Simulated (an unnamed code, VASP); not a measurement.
TiAu: results and run times by method

The system is a crystal of composition TiAu. A run at the PBE0 level (4 atoms, 3×5×3 k mesh) took 72 s in the unnamed code, on 2 threads of an Arm Neoverse V1.

Cell: 4 atoms, space group Pmma, edges of 4.615, 2.955 and 4.948 Å, angles of 90°, 16.87 Å³ per atom. Single points with forces and stress, run with the unnamed code. Settings: no spin polarisation.

Method   Basis        k mesh  Gap (eV)  Pressure (GPa)  Largest force (eV/Å)  Wall time  Hardware                                        Notes
PBE      PAW, 420 eV  4×6×4   none      0.6             0.285                 4.8 s      1 thread, Arm Neoverse V1
r²SCAN   PAW, 500 eV  6×9×6   none      −2.5            0.361                 13 s       2 threads, Intel Xeon 6975P-C (Granite Rapids)  also bands on a path, fields on a grid and band characters
HF       PAW, 420 eV  3×5×3   none      8.0             1.076                 38 s       2 threads, AMD EPYC 9R45 (Zen 5)
PBE0     PAW, 420 eV  3×5×3   none      −2.8            0.621                 72 s       2 threads, Arm Neoverse V1
r²SCAN0  PAW, 500 eV  3×5×3   none      −4.4            0.615                 1.7 min    2 threads, Intel Xeon 6975P-C (Granite Rapids)  also fields on a grid
r²SCANh  PAW, 500 eV  3×5×3   none      −2.9            0.499                 63 s       2 threads, Intel Xeon 6975P-C (Granite Rapids)  also fields on a grid

No ratio to PBE is drawn for the higher levels, since the runs differ in hardware and settings.

The starting cell is the same as above. Relaxations of cell and atoms, run with VASP 6.6.1.

Method     Basis                    k mesh   Relaxed volume (Å³/atom)  Gap (eV)  Net moment (μB)  Hardware                      Notes
LDA        PAW (Au, Ti_sv), 500 eV  10×14×8  15.76                     none      0.43             1 MPI rank, AMD EPYC (Zen 5)  spin-polarised; also populations
r²SCAN-D4  PAW (Au, Ti_sv), 550 eV  6×9×6    16.57                     none      –                1 MPI rank, Intel Xeon        no spin polarisation

r²SCAN-D4 includes a first relaxation with PBE.

The PBE0 run was launched with:
    dft run input.yaml --threads 2 --pin off --max-ram 5632MiB --backend cpu --events-out ev --progress --plain --runs-dir out

Times are wall-clock times, each measured once on a host shared with other jobs, which makes it rough. The unnamed code was a development build of December 2026, and later builds may differ in speed. The 3×5×3 mesh is coarse, and a denser one would cost more. Results belong to these settings; their convergence is not shown here.
